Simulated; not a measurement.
# What HF and r²SCAN cost for GaSiH3OF2

GaSiH3OF2 has 8 atoms, and is taken here as neutral and with spin multiplicity 1. A run at the r²SCAN-D4/def2-SVP level (107 basis functions) needed 2.1 s, on 2 threads of an Arm Neoverse V1.

Neighbour distances include: Ga–Si 2.81 Å, Ga–F 1.73 Å, Ga–O 1.81 Å, Si–F 1.68 Å. Single points, computed with an electronic-structure code. Each one ran with 2 threads of an Arm Neoverse V1.

| Method | Basis | Energy (hartree) | HOMO–LUMO gap (eV) | Wall time | Notes |
| --- | --- | --- | --- | --- | --- |
| r²SCAN-D4 | def2-SVP (107 functions) | −2490.51417 | 6.85 | 2.1 s | no search from other starts |
| HF | STO-3G (45 functions) | −2458.22011 | – | 0.26 s |  |

No ratio is drawn from the two times, since the runs differ in settings.

The r²SCAN-D4/def2-SVP run was launched with `dft run input.yaml --threads 2 --pin off --max-ram 5220MiB --events-out events.jsonl --progress --plain --runs-dir runs`.

Times are wall-clock times, each measured once on a shared host, where other jobs can slow it. The program was a development build of December 2026, and later builds may differ in speed. Unless noted, its times include a search for a lower state from other starts. The results hold for the settings shown, and need not be converged.
